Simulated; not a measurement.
# How long does PBE0 take for AuAgCl4?

The system is a crystal of composition AuAgCl4. A run at the PBE0 level (12 atoms, 4×4×2 k mesh) finished in 2.7 min, on 4 threads of an AMD EPYC 9R14 (Zen 4). Every run below took under five minutes.

Starting cell: 12 atoms, space group C2/c, edges of 6.631, 6.631 and 13.089 Å, angles of 116.6°, 116.6° and 36°, 24.88 Å³ per atom. Relaxations of cell and atoms, computed with an electronic-structure code. Settings: no spin polarisation.
- PBE-D3(BJ) (plane waves to 420 eV with PAW; 6×6×2 mesh): 64 s on 2 threads of an Intel Xeon Platinum 8488C (Sapphire Rapids); relaxed volume 24.46 Å³/atom, gap 0.58 eV
- r²SCAN (plane waves to 500 eV with PAW (an earlier set); 2×2×2 mesh): 35 s on 4 threads of an AMD EPYC 9R14 (Zen 4); relaxed volume 26.17 Å³/atom, gap 0.96 eV

No ratio is drawn from the two times, since the runs differ in hardware and settings.

Another cell: 12 atoms, space group C2/c, edges of 6.725, 6.725 and 12.911 Å, angles of 116.9°, 116.9° and 37.7°, 26.17 Å³ per atom. Single point with forces, stress, DOS, Bader charges, populations and fields on a grid, run with an electronic-structure code. Settings: plane waves to 420 eV with PAW (an earlier set); a 4×4×2 k mesh; no spin polarisation. PBE0 took 2.7 min on 4 threads of an AMD EPYC 9R14 (Zen 4). Result: gap 2.78 eV, pressure 0.0 GPa, largest force 0.282 eV/Å.

The PBE0 run was launched with `dft run input.yaml --threads 4 --pin off --max-ram 10240MiB --backend cpu --events-out ev --progress --plain --runs-dir out`.

Each time is the wall time of a single run on a host shared with other jobs, which makes it rough. The program was a development build of December 2026, and later builds may differ in speed. Gaps are read on the k mesh, which can miss the band edges. The 2×2×2 mesh is coarse, and a denser one would cost more. The results hold for the settings shown, and need not be converged.
